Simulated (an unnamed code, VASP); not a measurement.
How long does r²SCAN take for Pb2SnSe3?

The system is a crystal of composition Pb2SnSe3. A relaxation of cell and atoms at the r²SCAN+rVV10 level (6 atoms, 6×6×6 k mesh) needed 62 min in VASP, with 1 MPI rank on an Intel Xeon.

Starting cell: 6 atoms, space group P6/mmm, edges of 7.569, 7.569 and 3.776 Å, angles of 90°, 90° and 120°, 31.23 Å³ per atom. Relaxation of cell and atoms, run with VASP 6.6.1. Settings: plane waves to 550 eV with PAW (Pb_d, Se, Sn_d); a 6×6×6 k mesh; no spin polarisation. r²SCAN+rVV10 took 62 min with 1 MPI rank on an Intel Xeon. Result: relaxed volume 32.10 Å³/atom, no gap.

The time of r²SCAN+rVV10 includes a first relaxation with PBE, which took 18 min.

Starting cell: 6 atoms, space group P6/mmm, edges of 7.368, 7.368 and 4.066 Å, angles of 90°, 90° and 120°, 31.86 Å³ per atom. Relaxation of cell and atoms, run with the unnamed code. Settings: plane waves to 420 eV with PAW; a 6×6×6 k mesh; no spin polarisation; PBEsol. Result: relaxed volume 31.23 Å³/atom, no gap.

Each step of the r²SCAN+rVV10 run was launched with:
    mpirun -np 1 vasp_std > vasp.out

Each time is the wall time of a single run on a shared host, where other jobs can slow it. The unnamed code was a development build of December 2026. Results belong to these settings; their convergence is not shown here.
